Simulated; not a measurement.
What PBE and CCSDT(Q) cost for CoSi

CoSi has 2 atoms, and is taken here as neutral and with spin multiplicity 6, which need not be its ground state. A run at the CCSDT(Q)/def2-SVP level (49 basis functions) took 2.1 min, on 1 thread of an Arm Neoverse V2. Every run below took under five minutes.

Neighbour distances: Co–Si 2.23 Å. Single points, run with an electronic-structure code. Settings: unrestricted.

Method    Basis                       Energy (hartree)  Correlation energy (hartree)  Wall time  Hardware                                            Notes
PBE       def2-SVP (49 functions)     −1671.45842       –                             18 s       1 thread, Arm Neoverse V2
r²SCAN    def2-SVP (49 functions)     −1671.80814       –                             81 s       1 thread, Arm Neoverse V2
HF        def2-SVP (49 functions)     −1669.95944       –                             7.0 s      1 thread, Arm Neoverse V2
B3LYP     def2-SVP (49 functions)     −1671.89648       –                             18 s       1 thread, Arm Neoverse V2
PBE0      def2-SVP (49 functions)     −1671.49151       –                             9.0 s      1 thread, Arm Neoverse V2
ωB97M-V   def2-SVP (49 functions)     −1671.73181       –                             1.7 min    1 thread, Arm Neoverse V2
B2PLYP    def2-SVP (49 functions)     −1671.39205       –                             21 s       1 thread, Arm Neoverse V2                           14 frozen orbitals
RPA@PBE   def2-SVP (49 functions)     −1670.31913       −0.45502                      16 s       1 thread, Arm Neoverse V2                           14 frozen orbitals
RPA@PBE   def2-TZVPP (106 functions)  −1670.78310       −0.63565                      29 s       1 × NVIDIA H100 + 2 threads, AMD EPYC 7R13 (Zen 3)  14 frozen orbitals
CCSD(T)   def2-SVP (49 functions)     −1670.19948       −0.23937                      59 s       1 thread, Arm Neoverse V2                           14 frozen orbitals
CCSDT(Q)  def2-SVP (49 functions)     −1670.20516       −0.24504                      2.1 min    1 thread, Arm Neoverse V2                           14 frozen orbitals

No ratio to PBE/def2-SVP is drawn for the higher levels, because of different hardware or settings or searches for a lower state. ⟨S²⟩ of the unrestricted determinant reaches 9.40, against 8.75 for a pure spin state. CCSDT(Q)/def2-SVP lies 5.68 millihartree below CCSD(T)/def2-SVP. The T1 diagnostic reaches 0.089, so coupled cluster is less dependable here than usual.

The CCSDT(Q)/def2-SVP run was launched with:
    dft run in.yaml --threads 1 --pin off --events-out ev --progress --plain --max-ram 2393MiB

Times are wall-clock times, each measured once on a shared host, where other jobs can slow it. Other jobs may have used the GPU too. The program was a development build of December 2026, and later builds may differ in speed. Unless noted, its times include a search for a lower state from other starts. The results hold for the settings shown, and need not be converged.
